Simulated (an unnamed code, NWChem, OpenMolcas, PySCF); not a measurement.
What PBE and CCSD(T) cost for AlSiNH8

AlSiNH8 (SMILES [AlH3-][NH2+][SiH3]) has 11 atoms, and is taken here as neutral and with spin multiplicity 1. A run at the CCSD(T)/def2-SVP level (90 basis functions) finished in 16 s in the unnamed code, on 1 thread of an Intel Xeon Platinum 8488C (Sapphire Rapids).

Neighbour distances include: Si–N 1.79 Å, Al–N 2.07 Å, Si–H 1.48 to 1.49 Å, Al–H 1.60 to 1.61 Å. Single points, computed with the unnamed code. Settings: def2-SVP (90 functions). Each run used 1 thread of an Intel Xeon Platinum 8488C (Sapphire Rapids).

Method   Energy (hartree)  Correlation energy (hartree)  HOMO–LUMO gap (eV)  Wall time  Notes
BLYP     −591.23311        –                             4.96                6.3 s
PBE      −590.90058        –                             4.96                9.0 s
r²SCAN   −591.19335        –                             5.66                13 s
HF       −589.76785        –                             13.40               2.5 s
B3LYP    −591.33520        –                             6.65                9.9 s
HSE06    −590.95594        –                             6.30                9.6 s
ωB97M-V  −591.19486        –                             11.02               74 s
B2PLYP   −590.96453        –                             –                   14 s       11 frozen orbitals
MP2      −590.13382        −0.36597                      –                   4.5 s      11 frozen orbitals
RPA@PBE  −590.42537        −0.68982                      –                   13 s       11 frozen orbitals
CCSD(T)  −590.19863        −0.43078                      –                   16 s       11 frozen orbitals

On like hardware and at like settings, ωB97M-V took about 8.2 times as long as PBE, B2PLYP about 1.6 times and RPA@PBE about 1.4 times. No ratio to PBE is drawn for MP2 or CCSD(T), since the runs differ in settings. MP2 gives 85 % of the correlation energy of CCSD(T).

The geometry is the same as above. Single points, computed with PySCF 2.14.0. Settings: def2-SVP (90 functions).

Method   Energy (hartree)  Correlation energy (hartree)  HOMO–LUMO gap (eV)  Dipole (D)  Notes
PBE      −590.90058        –                             4.96                4.89
r²SCAN   −591.19334        –                             5.66                4.99
HF       −589.76785        –                             13.40               5.15        also forces
B3LYP    −591.33520        –                             6.65                4.96
B2PLYP   −590.96453        –                             –                   –           11 frozen orbitals
MP2      −590.13382        −0.36597                      –                   –           11 frozen orbitals
CCSD(T)  −590.19863        −0.43078                      –                   –           11 frozen orbitals

MP2 gives 85 % of the correlation energy of CCSD(T).

The geometry is the same as above. Single points, computed with OpenMolcas 26.06. Settings: def2-SVP (90 functions). Hardware for each run: 1 thread of an Intel Xeon Platinum 8375C (Ice Lake).

Method   Energy (hartree)  Correlation energy (hartree)  HOMO–LUMO gap (eV)  Dipole (D)  Notes
PBE      −590.90058        –                             4.96                4.89        also forces
r²SCAN   −591.19336        –                             5.66                4.99        also forces
HF       −589.76785        –                             13.40               5.15        also forces
B3LYP    −591.33520        –                             6.65                4.96        also forces
B2PLYP   −590.96453        –                             –                   –           11 frozen orbitals
MP2      −590.13382        −0.36597                      –                   –           11 frozen orbitals
CCSD(T)  −590.19863        −0.43078                      –                   –           11 frozen orbitals

MP2 gives 85 % of the correlation energy of CCSD(T).

The geometry is the same as above. Single points, run with NWChem 7.3.0. Settings: def2-SVP (90 functions). Each one ran with 1 thread of an Intel Xeon at 2.3 GHz.

Method   Energy (hartree)  Correlation energy (hartree)  HOMO–LUMO gap (eV)  Dipole (D)  Notes
PBE      −590.90058        –                             4.96                4.89        also forces
HF       −589.76785        –                             13.40               5.15        also forces
B3LYP    −591.33520        –                             6.65                4.96        also forces
MP2      −590.13382        −0.36597                      –                   –           11 frozen orbitals; also forces
CCSD(T)  −590.19863        −0.43078                      –                   –           11 frozen orbitals

MP2 gives 85 % of the correlation energy of CCSD(T).

The CCSD(T) (unnamed code) run was launched with:
    dft run in.yaml --threads 1 --pin off --max-ram 3480MiB --events-out events.jsonl --progress --plain --runs-dir runs

Times are wall-clock times, each measured once on a host shared with other jobs, which makes it rough. The unnamed code was a development build of December 2026, and later builds may differ in speed. Unless noted, its times include a search for a lower state from other starts. Results belong to these settings; their convergence is not shown here.
